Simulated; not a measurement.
# Timings for Hf3B2: PBE and r²SCAN

The system is a crystal of composition Hf3B2. A run at the r²SCAN level (10 atoms, 6×6×10 k mesh) took 63 s, on 1 thread of an Intel Xeon 6975P-C (Granite Rapids). Every run below took under ten minutes.

Starting cell: 10 atoms, space group P4/mbm, edges of 6.954, 6.954 and 3.494 Å, angles of 90°, 16.89 Å³ per atom. Relaxation of cell and atoms, run with an electronic-structure code. Settings: plane waves to 420 eV with PAW; a 4×4×6 k mesh; no spin polarisation. PBE took 8.7 min on 1 thread of an Intel Xeon at 2.5 GHz (Skylake/Cascade Lake). Result: relaxed volume 14.68 Å³/atom, no gap.

Another cell: 10 atoms, space group P4/mbm, edges of 6.471, 6.471 and 3.503 Å, angles of 90°, 14.67 Å³ per atom. Single point with forces and stress, run with an electronic-structure code. Settings: plane waves to 500 eV with PAW; a 6×6×10 k mesh; no spin polarisation. r²SCAN took 63 s on 1 thread of an Intel Xeon 6975P-C (Granite Rapids). Result: no gap, pressure −1.5 GPa, largest force 0.045 eV/Å.

The r²SCAN run was launched with `dft run input.yaml --threads 1 --pin off --max-ram 2560MiB --backend cpu --events-out ev --progress --plain --runs-dir out`.

Times are wall-clock times, each measured once on a host shared with other jobs, which makes it rough. The times of the program are those of a development build of December 2026. Results belong to these settings; their convergence is not shown here.
